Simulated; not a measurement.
# What PBE and r²SCAN cost for Hg5CdO6

The system is a crystal of composition Hg5CdO6. A run at the r²SCAN level (12 atoms, 12×12×4 k mesh) finished in 3.7 min, on 1 thread of an Intel Xeon 6975P-C (Granite Rapids).

Cell: 12 atoms, space group P4/mmm, edges of 3.426, 3.426 and 15.040 Å, angles of 90°, 14.71 Å³ per atom. Single points with forces and stress, computed with an electronic-structure code. Settings: no spin polarisation. Hardware for each run: 1 thread of an Intel Xeon 6975P-C (Granite Rapids).
- PBE (plane waves to 420 eV with PAW; 6×6×2 mesh): 8.3 s; no gap, pressure 0.0 GPa, largest force 0.020 eV/Å
- r²SCAN (plane waves to 500 eV with PAW; 12×12×4 mesh; also bands on a path, DOS, populations and fields on a grid): 3.7 min; no gap, pressure −4.9 GPa, largest force 0.023 eV/Å

No ratio is drawn from the two times, since the runs differ in settings.

The r²SCAN run was launched with `dft run input.yaml --threads 1 --pin off --max-ram 2560MiB --backend cpu --events-out ev --progress --plain --runs-dir out`.

Times are wall-clock times, each measured once on a host shared with other jobs, which makes it rough. The times of the program are those of a development build of December 2026. Results belong to these settings; their convergence is not shown here.
